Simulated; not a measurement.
# C2H6AlI: results and run times by method

C2H6AlI has 10 atoms, and is taken here as neutral and with spin multiplicity 3, which need not be its ground state. A run at the PBE0-D4/def2-TZVP level (185 basis functions) needed 11 s, on 2 threads of an AMD EPYC 7R13 (Zen 3).

Neighbour distances: Al–I 2.51 Å, Al–C 1.96 Å, C–H 1.11 Å. Single points, computed with an electronic-structure code. Settings: def2-TZVP (185 functions); unrestricted; no search from other starts; core potential. Each one ran with 2 threads of an AMD EPYC 7R13 (Zen 3).
- PBE-D4 (started from an earlier run): 4.5 s; energy −619.65247 hartree
- r²SCAN-D4 (started from an earlier run): 10 s; energy −619.94841 hartree
- PBE0-D4: 11 s; energy −619.70360 hartree

No ratio to PBE-D4 is drawn for r²SCAN-D4 or PBE0-D4, because of different settings or a start from an earlier run.

The PBE0-D4 run was launched with `dft run in.yaml --threads 2 --pin off --events-out ev --progress --plain --max-ram 32768MiB --backend cpu`.

Times are wall-clock times, each measured once on a host shared with other jobs, which makes it rough. The times of the program are those of a development build of December 2026. The results hold for the settings shown, and need not be converged.
